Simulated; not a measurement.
# How long does CCSD(T) take for CH5LiO2Si?

CH5LiO2Si has 10 atoms, and is taken here as neutral and with spin multiplicity 1. A run at the CCSD(T)/def2-SVP level (94 basis functions) took 17 s, on 2 threads of an AMD EPYC (Zen 3). Every run below took under a minute.

Neighbour distances include: Si–O 1.59 to 1.75 Å, Li–Si 2.43 Å, C–O 1.42 Å, Li–O 1.76 to 1.92 Å. Single points, run with an electronic-structure code. Each one ran with 2 threads of an AMD EPYC (Zen 3).
- MP2 (def2-TZVPP, 224 functions; 8 frozen orbitals): 15 s; energy −487.93802 hartree, correlation energy −0.82123 hartree
- CCSD(T) (def2-SVP, 94 functions; 8 frozen orbitals): 17 s; energy −487.44452 hartree, correlation energy −0.67498 hartree

No ratio is drawn from the two times, since the runs differ in settings.

Another geometry was used too. Neighbour distances include: Si–O 1.56 to 1.71 Å, Li–Si 2.51 Å, C–O 1.39 Å, Li–O 1.71 to 2.06 Å. Single point, computed with an electronic-structure code. Settings: def2-SVP (94 functions); no search from other starts. r²SCAN-D4 took 5.7 s on 2 threads of an AMD EPYC (Zen 3). Result: energy −488.31961 hartree.

The CCSD(T)/def2-SVP run was launched with `dft run input.yaml --threads 2 --pin off --max-ram 4350MiB --events-out events.jsonl --progress --plain --runs-dir runs`.

Each time is the wall time of a single run on a host shared with other jobs, which makes it rough. The program was a development build of December 2026, and later builds may differ in speed. Unless noted, its times include a search for a lower state from other starts. The results hold for the settings shown, and need not be converged.
